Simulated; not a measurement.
# Timings for CH4ClSiSn: HF and r²SCAN

CH4ClSiSn (SMILES [CH3][Sn+]=[SiH]Cl) has 8 atoms, and is taken here with a charge of +1 and with spin multiplicity 1. A run at the r²SCAN-D4/def2-SVP level (96 basis functions) needed 8.1 s, on 1 thread of an AMD EPYC (Zen 3).

Neighbour distances include: Sn–Si 3.04 Å, Sn–C 2.31 Å, Si–Cl 2.01 Å, Si–H 1.56 Å. Single points, computed with an electronic-structure code. Hardware for each run: 1 thread of an AMD EPYC (Zen 3).

| Method | Basis | Energy (hartree) | HOMO–LUMO gap (eV) | Wall time | Notes |
| --- | --- | --- | --- | --- | --- |
| r²SCAN-D4 | def2-SVP (96 functions) | −1003.92515 | 0.99 | 8.1 s | no search from other starts; core potential |
| HF | STO-3G (54 functions) | −6742.97916 | – | 3.9 s |  |

No ratio is drawn from the two times, since the runs differ in settings.

The r²SCAN-D4/def2-SVP run was launched with `dft run input.yaml --threads 1 --pin off --max-ram 2610MiB --events-out events.jsonl --progress --plain --runs-dir runs`.

Times are wall-clock times, each measured once on a shared host, where other jobs can slow it. The times of the program are those of a development build of December 2026. Unless noted, its times include a search for a lower state from other starts. Results belong to these settings; their convergence is not shown here.
